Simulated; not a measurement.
How long does PBE0 take for Ta3S8?

Ta3S8 has 11 atoms, and is taken here with a charge of +1 and with spin multiplicity 3, which need not be its ground state. A run at the PBE0-D4/def2-SVP level (240 basis functions) took 66 s, on 4 threads of an Arm Neoverse V2.

Neighbour distances: Ta–Ta 3.11 to 3.62 Å, Ta–S 2.17 to 2.63 Å. Single points, computed with an electronic-structure code. Settings: def2-SVP (240 functions); unrestricted; no search from other starts; core potential. Each one ran with 4 threads of an Arm Neoverse V2.

Method     Energy (hartree)  Wall time  Notes
PBE-D4     −3354.63343       57 s       started from an earlier run
r²SCAN-D4  −3355.74309       2.9 min    started from an earlier run
PBE0-D4    −3354.68777       66 s

No ratio to PBE-D4 is drawn for r²SCAN-D4 or PBE0-D4, because of different settings or a start from an earlier run.

The PBE0-D4 run was launched with:
    dft run in.yaml --threads 4 --pin off --events-out ev --progress --plain --max-ram 6963MiB

Each time is the wall time of a single run on a host shared with other jobs, which makes it rough. The times of the program are those of a development build of December 2026. Results belong to these settings; their convergence is not shown here.
